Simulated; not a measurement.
# What PBE and HSE06 cost for La15CO24

The system is a supercell of composition La15CO24 with a charge of −1 per cell. A run at the HSE06 level (40 atoms, 1×1×1 shifted k mesh) needed 1.8 min, on 8 threads of an Intel Xeon Platinum 8375C (Ice Lake), building on an earlier run. Every run below took under five minutes.

Cell: 40 atoms, edges of 7.881, 7.881 and 12.376 Å, angles of 90°, 90° and 120°, 16.64 Å³ per atom. Single points with forces, run with an electronic-structure code. Settings: a 1×1×1 shifted k mesh; no spin polarisation. Each one ran with 8 threads of an Intel Xeon Platinum 8375C (Ice Lake).
- PBE (plane waves to 550 eV with PAW (an earlier set)): 12 s; gap 2.27 eV, largest force 0.036 eV/Å
- r²SCAN (plane waves to 500 eV with PAW (an earlier set)): 15 s; gap 2.63 eV, largest force 0.294 eV/Å
- HSE06 (plane waves to 420 eV with PAW (an earlier set); started from an earlier run; also populations and analysis of states): 1.8 min; gap 3.68 eV, largest force 0.674 eV/Å

No ratio to PBE is drawn for r²SCAN or HSE06, since the runs differ in settings.

The HSE06 run was launched with `dft run input.yaml --threads 8 --pin off --max-ram 19783MiB --backend cpu --events-out ev --progress --plain --runs-dir out`.

Each time is the wall time of a single run on a shared host, where other jobs can slow it. The times of the program are those of a development build of December 2026. Gaps lie between the cell's highest filled and lowest empty level on the k mesh. The 1×1×1 mesh is coarse, and a denser one would cost more. The results hold for the settings shown, and need not be converged.
